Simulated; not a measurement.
# How long does CCSD(T) take for GaH2F?

GaH2F has 4 atoms, and is taken here as neutral and with spin multiplicity 1. A run at the CCSD(T)/def2-TZVPP level (107 basis functions) took 25 s, on 4 threads of an Arm Neoverse N1. Every run below took under a minute.

Neighbour distances: Ga–F 2.14 Å. No bond of normal length joins GaF, H and H, which come within 1.23 Å. The geometry need not be a minimum. Single points with forces, run with an electronic-structure code. Settings: def2-TZVPP (107 functions). Hardware for each run: 4 threads of an Arm Neoverse N1.

| Method | Energy (hartree) | Correlation energy (hartree) | HOMO–LUMO gap (eV) | Dipole (D) | Wall time | Notes |
| --- | --- | --- | --- | --- | --- | --- |
| PBE-D4 | −2025.45061 | – | – | 0.46 | 1.0 s |  |
| r²SCAN-D4 | −2025.76740 | – | – | 0.55 | 1.9 s |  |
| HSE06-D4 | −2025.46823 | – | – | 0.58 | 1.2 s |  |
| PBE0-D4 | −2025.47269 | – | 3.02 | 0.61 | 1.0 s |  |
| ωB97M-V | −2025.68484 | – | – | 0.94 | 3.4 s |  |
| CCSD(T) | −2024.27677 | −0.53435 | – | – | 25 s | 10 frozen orbitals |

At the same numerical settings on the same kind of machine, r²SCAN-D4 took about 1.9 times as long as PBE-D4, ωB97M-V about 3.4 times and CCSD(T) about 25 times.

The CCSD(T) run was launched with `dft run in.yaml --threads 4 --pin off --events-out ev --progress --plain --max-ram 5222MiB`.

Each time is the wall time of a single run on a shared host, where other jobs can slow it. The program was a development build of December 2026, and later builds may differ in speed. Unless noted, its times include a search for a lower state from other starts. Results belong to these settings; their convergence is not shown here.
